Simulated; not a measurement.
How long does B3LYP take for C2H3FN?

C2H3FN (SMILES NC=[C]F) has 7 atoms, and is taken here as neutral and with spin multiplicity 2. A geometry optimisation at the B3LYP-D4/def2-SVP level (71 basis functions) finished in 46 s, on 1 thread of an Arm Neoverse N1. Every run below took under a minute.

Neighbour distances at the start include: C–F 1.34 Å, C–N 1.40 Å, C–C 1.32 Å, N–H 1.01 Å. Geometry optimisations, computed with an electronic-structure code. Settings: def2-SVP (71 functions); unrestricted.

Method    Energy (hartree)  Dipole (D)  Wall time  Hardware
PBE-D4    −232.06253        2.27        24 s       1 thread, Arm Neoverse V2
B3LYP-D4  −232.31930        2.08        46 s       1 thread, Arm Neoverse N1

No cost ratio is given, since the runs differ in hardware.

The B3LYP-D4 run was launched with:
    dft run input.yaml --threads 1 --pin off --max-ram 2048MiB --backend cpu --events-out ev --progress --plain --runs-dir out

Each time is the wall time of a single run on a shared host, where other jobs can slow it. The program was a development build of December 2026, and later builds may differ in speed. Unless noted, its times include a search for a lower state from other starts. Results belong to these settings; their convergence is not shown here.
